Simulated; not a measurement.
# Cu2Ga3 at 2 levels of theory: results, times and hardware

The system is a crystal of composition Cu2Ga3. A run at the r²SCAN level (5 atoms, 10×10×6 k mesh) finished in 3.2 min, on 1 thread of an Intel Xeon Platinum 8375C (Ice Lake). Every run below took under five minutes.

Cell: 5 atoms, space group C2/m, edges of 4.423, 4.423 and 5.033 Å, angles of 94.6°, 94.6° and 53.8°, 15.83 Å³ per atom. Single points with forces, stress, bands on a path, DOS, Bader charges, populations and fields on a grid, run with an electronic-structure code. Settings: a 10×10×6 k mesh; no spin polarisation. Hardware for each run: 1 thread of an Intel Xeon Platinum 8375C (Ice Lake).
- PBE (plane waves to 420 eV with PAW): 2.1 min; no gap, pressure 0.0 GPa, largest force 0.002 eV/Å
- r²SCAN (plane waves to 500 eV with PAW): 3.2 min; no gap, pressure −4.4 GPa, largest force 0.069 eV/Å

No ratio is drawn from the two times, since the runs differ in settings.

The r²SCAN run was launched with `dft run input.yaml --threads 1 --pin off --max-ram 2560MiB --backend cpu --events-out ev --progress --plain --runs-dir out`.

Times are wall-clock times, each measured once on a host shared with other jobs, which makes it rough. The times of the program are those of a development build of December 2026. Results belong to these settings; their convergence is not shown here.
